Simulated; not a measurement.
# What PBEsol and HSE06 cost for Ga32Sb31

The system is a supercell of composition Ga32Sb31. A run at the HSE06 level (63 atoms, 1×1×1 shifted k mesh) needed 1.9 min, on one NVIDIA H100 GPU and 10 threads of an AMD EPYC 7R13 (Zen 3). Every run below took under five minutes.

Cell: 63 atoms, edges of 12.227 Å, angles of 90°, 29.01 Å³ per atom. Single point with forces, populations, fields on a grid and analysis of states, computed with an electronic-structure code. Settings: plane waves to 420 eV with PAW; a 1×1×1 shifted k mesh; spin-polarised; symmetry off. HSE06 took 1.9 min on one NVIDIA H100 GPU and 10 threads of an AMD EPYC 7R13 (Zen 3). Result: largest force 0.170 eV/Å.

At one k point in this cell, the results of HSE06 may be off.

Starting cell: 63 atoms, edges of 12.227 Å, angles of 90°, 29.01 Å³ per atom. Its atoms' positions may differ from those above. Relaxation of the atoms, run with an electronic-structure code. Further output: populations. Settings: plane waves to 420 eV with PAW; a 1×1×1 shifted k mesh; spin-polarised; symmetry off. PBEsol took 13 s on one NVIDIA H100 GPU and 10 threads of an AMD EPYC 7R13 (Zen 3). Result: gap 0.22 eV, net moment 1.00 μB.

The HSE06 run was launched with `dft run in.yaml --threads 10 --pin off --max-ram 102600MiB --runs-dir r --events-out ev --progress --plain --backend cuda --devices 0, --max-vram 75GiB`.

Times are wall-clock times, each measured once on a host shared with other jobs, which makes it rough. Other jobs may have used the GPU too. The program was a development build of December 2026, and later builds may differ in speed. With spin, its times can include a search for a lower state. Gaps lie between the cell's highest filled and lowest empty level on the k mesh. The results hold for the settings shown, and need not be converged.
